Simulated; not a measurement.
# C2MgN2: results and run times by method

C2MgN2 has 5 atoms, and is taken here as neutral and with spin multiplicity 3, which need not be its ground state. A run at the PBE0-D4/def2-TZVP level (156 basis functions) took 50 s, on 4 threads of an AMD EPYC 7B13 (Zen 3). Every run below took under a minute.

Neighbour distances: Mg–C 2.03 Å, C–N 1.16 Å. Single points, run with an electronic-structure code. Settings: def2-TZVP (156 functions); unrestricted; no search from other starts. Each run used 4 threads of an AMD EPYC 7B13 (Zen 3).
- PBE-D4 (started from an earlier run): 11 s; energy −385.31830 hartree
- r²SCAN-D4 (started from an earlier run): 35 s; energy −385.52535 hartree
- PBE0-D4: 50 s; energy −385.32525 hartree

No ratio to PBE-D4 is drawn for r²SCAN-D4 or PBE0-D4, because of different settings or a start from an earlier run.

The PBE0-D4 run was launched with `dft run in.yaml --threads 4 --pin off --events-out ev --progress --plain --max-ram 3916MiB`.

Times are wall-clock times, each measured once on a shared host, where other jobs can slow it. The times of the program are those of a development build of December 2026. Results belong to these settings; their convergence is not shown here.
